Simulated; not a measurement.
# How long does full CI take for ScGe?

ScGe has 2 atoms, and is taken here with a charge of +1 and with spin multiplicity 5, which need not be its ground state. A run at the full CI/def2-SVP level (63 basis functions) finished in 17 min, on 1 thread of an Intel Xeon at 2.6 GHz.

Neighbour distances: Sc–Ge 3.08 Å. The geometry need not be a minimum. Single points, run with an electronic-structure code. Settings: def2-SVP (63 functions). Each run used 1 thread of an Intel Xeon at 2.6 GHz.

| Method | Energy (hartree) | Correlation energy (hartree) | Wall time | Notes |
| --- | --- | --- | --- | --- |
| PBE | −2836.46112 | – | 23 s | unrestricted |
| revPBE | −2836.74613 | – | 24 s | unrestricted |
| r²SCAN | −2836.96034 | – | 56 s | unrestricted |
| HF | −2834.50386 | – | 14 s | unrestricted |
| B3LYP | −2837.05095 | – | 30 s | unrestricted |
| PBE0 | −2836.54148 | – | 8.0 s | unrestricted |
| ωB97M-V | −2836.82613 | – | 32 s | unrestricted |
| B2PLYP | −2836.33899 | – | 22 s | 23 frozen orbitals; unrestricted |
| MP2 | −2834.82483 | −0.32463 | 63 s | 14 frozen orbitals; restricted open-shell; also forces |
| RPA@PBE | −2834.65091 | −0.21680 | 25 s | 23 frozen orbitals; unrestricted |
| MRCISD+Q(6,6) | −2834.58417 | – | 57 s | frozen core; restricted open-shell |
| CCSD(T) | −2834.58544 | −0.08158 | 2.5 min | 23 frozen orbitals; unrestricted |
| CCSDT(Q) | −2834.58795 | −0.08409 | 3.0 min | 23 frozen orbitals; unrestricted |
| full CI | −2834.58701 | – | 17 min | 23 frozen orbitals; restricted open-shell |

No ratio to PBE is drawn for the higher levels, because of different settings or searches for a lower state. CCSDT(Q) lies 2.51 millihartree below CCSD(T). The T1 diagnostic reaches 0.071, so coupled cluster is less dependable here than usual.

The full CI run was launched with `dft run in.yaml --threads 1 --pin off --events-out ev --progress --plain --max-ram 2393MiB`.

Each time is the wall time of a single run on a shared host, where other jobs can slow it. The program was a development build of December 2026, and later builds may differ in speed. Unless noted, its times include a search for a lower state from other starts. The results hold for the settings shown, and need not be converged.
